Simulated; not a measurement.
# Hg3Te3 at 7 levels of theory: results, times and hardware

Hg3Te3 has 6 atoms, and is taken here as neutral and with spin multiplicity 1. A run at the RPA@PBE/def2-TZVP level (279 basis functions) finished in 21 s, on 4 threads of an AMD EPYC 7R43 (Zen 3), building on an earlier run. Every run below took under a minute.

Neighbour distances: Hg–Te 2.73 Å. Single points, computed with an electronic-structure code. Settings: def2-TZVP (279 functions); no search from other starts; core potential; started from an earlier run. Hardware for each run: 4 threads of an AMD EPYC 7R43 (Zen 3).

| Method | Energy (hartree) | Correlation energy (hartree) | HOMO–LUMO gap (eV) | Wall time | Notes |
| --- | --- | --- | --- | --- | --- |
| PBE-D4 | −1264.87079 | – | 1.89 | 5.5 s |  |
| r²SCAN-D4 | −1265.28758 | – | 2.23 | 11 s |  |
| BHLYP-D4 | −1264.22290 | – | 4.98 | 18 s |  |
| ωB97M-V | −1264.42122 | – | 7.02 | 29 s |  |
| ωB97X-V | −1264.59518 | – | 7.26 | 24 s |  |
| MP2 | −1261.50819 | −2.72812 | – | 14 s | 12 frozen orbitals |
| RPA@PBE | −1262.06575 | −3.39860 | – | 21 s | 12 frozen orbitals |

No ratio to PBE-D4 is drawn for the higher levels, because of a start from an earlier run.

The RPA@PBE run was launched with `dft run in.yaml --threads 4 --pin off --events-out ev --progress --plain --max-ram 4787MiB`.

Each time is the wall time of a single run on a shared host, where other jobs can slow it. The times of the program are those of a development build of December 2026. The results hold for the settings shown, and need not be converged.
